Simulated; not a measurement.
The cost of calculations on C5H12FN

C5H12FN (SMILES CNCC(C)CF) has 19 atoms, and is taken here as neutral and with spin multiplicity 1. A run at the r²SCAN-D4/def2-SVP level (158 basis functions) needed 1.7 s, on 4 threads of an Arm Neoverse V2.

Neighbour distances include: C–F 1.38 Å, C–N 1.45 Å, C–C 1.53 Å, N–H 1.02 Å. Single points, computed with an electronic-structure code. Hardware for each run: 4 threads of an Arm Neoverse V2.

Method     Basis                     Energy (hartree)  Wall time  Notes
r²SCAN-D4  def2-SVP (158 functions)  −351.87374        1.7 s      no search from other starts
HF         STO-3G (47 functions)     −345.79615        0.16 s

No cost ratio is given, since the runs differ in settings.

The r²SCAN-D4/def2-SVP run was launched with:
    dft run input.yaml --threads 4 --pin off --max-ram 7830MiB --events-out events.jsonl --progress --plain --runs-dir runs

Times are wall-clock times, each measured once on a shared host, where other jobs can slow it. The times of the program are those of a development build of December 2026. Unless noted, its times include a search for a lower state from other starts. The results hold for the settings shown, and need not be converged.
